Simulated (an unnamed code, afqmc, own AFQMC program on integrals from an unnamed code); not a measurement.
CH4ClOSeSi: results and run times by method

CH4ClOSeSi has 9 atoms, and is taken here as neutral and with spin multiplicity 2. A run at the CCSD(T)/def2-TZVPP level (250 basis functions) needed 13 s in the unnamed code, on one NVIDIA H100 GPU and 1 thread of an AMD EPYC 7R13 (Zen 3).

Neighbour distances include: Si–Se 2.30 Å, Si–Cl 2.08 Å, Si–O 1.65 Å, C–O 1.41 Å. Single points, run with the unnamed code. Settings: unrestricted. Hardware for each run: one NVIDIA H100 GPU and 1 thread of an AMD EPYC 7R13 (Zen 3).

Method   Basis                       Energy (hartree)  Correlation energy (hartree)  Wall time  Notes
PBE      def2-TZVP (208 functions)   −3266.29698       –                             4.0 s
r²SCAN   def2-TZVP (208 functions)   −3267.00302       –                             2.9 s
B3LYP    def2-TZVP (208 functions)   −3267.19777       –                             2.9 s
PBE0     def2-TZVP (208 functions)   −3266.44261       –                             2.8 s
ωB97M-V  def2-TZVP (208 functions)   −3266.90342       –                             4.1 s
B2PLYP   def2-TZVP (208 functions)   −3266.37050       –                             2.7 s      26 frozen orbitals
MP2      def2-QZVPP (463 functions)  −3264.48876       −0.92043                      8.0 s      26 frozen orbitals
CCSD(T)  def2-TZVPP (250 functions)  −3264.42980       −0.93615                      13 s       26 frozen orbitals

No ratio to PBE/def2-TZVP is drawn for the higher levels, because of different settings or searches for a lower state. A busy host probably lengthened these runs.

The geometry is the same as above. Single point, run with afqmc (an in-house AFQMC program). Settings: def2-SVP (116 functions); unrestricted; 31 correlated electrons; integrals made beforehand. AFQMC/CISD (phaseless, with the CISD trial state; statistical error 0.46 millihartree). Result: energy −3263.51301 hartree.

A busy host probably lengthened the run of AFQMC/CISD.

The CCSD(T)/def2-TZVPP run was launched with:
    dft run in.yaml --threads 1 --pin off --events-out ev --progress --plain --max-ram 16896MiB --backend cuda --devices 0, --max-vram 18GiB

Each time is the wall time of a single run on a shared host, where other jobs can slow it. Other jobs may have used the GPU too. The unnamed code was a development build of December 2026, and later builds may differ in speed. Unless noted, its times include a search for a lower state from other starts. Results belong to these settings; their convergence is not shown here.
